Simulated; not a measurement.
# Timings for Zn31BiSe32: PBEsol and HSE06

The system is a supercell of composition Zn31BiSe32 with a charge of −1 per cell. A run at the HSE06 level (64 atoms, 1×1×1 shifted k mesh) finished in 41 s, on one NVIDIA GB200 GPU and 8 threads of an Arm Neoverse V2. Every run below took under a minute.

Cell: 64 atoms, edges of 11.267 Å, angles of 90°, 22.35 Å³ per atom. Single point with forces, populations and analysis of states, run with an electronic-structure code. Settings: plane waves to 420 eV with PAW; a 1×1×1 shifted k mesh; no spin polarisation; symmetry off. HSE06 took 41 s on one NVIDIA GB200 GPU and 8 threads of an Arm Neoverse V2. Result: gap 1.40 eV, largest force 0.167 eV/Å.

Starting cell: 64 atoms, edges of 11.267 Å, angles of 90°, 22.35 Å³ per atom. Its atoms' positions may differ from those above. Relaxation of the atoms, run with an electronic-structure code. Further output: populations. Settings: plane waves to 420 eV with PAW; a 1×1×1 shifted k mesh; no spin polarisation; symmetry off. PBEsol took 9.0 s on one NVIDIA GB200 GPU and 8 threads of an Arm Neoverse V2. Result: gap 0.61 eV.

The HSE06 run was launched with `dft run in.yaml --threads 8 --pin off --max-ram 118750MiB --runs-dir r --events-out ev --progress --plain --backend cuda --devices 0, --max-vram 170GiB`.

Each time is the wall time of a single run on a shared host, where other jobs can slow it. Other jobs may have used the GPU too. The program was a development build of December 2026, and later builds may differ in speed. Gaps lie between the cell's highest filled and lowest empty level on the k mesh. Results belong to these settings; their convergence is not shown here.
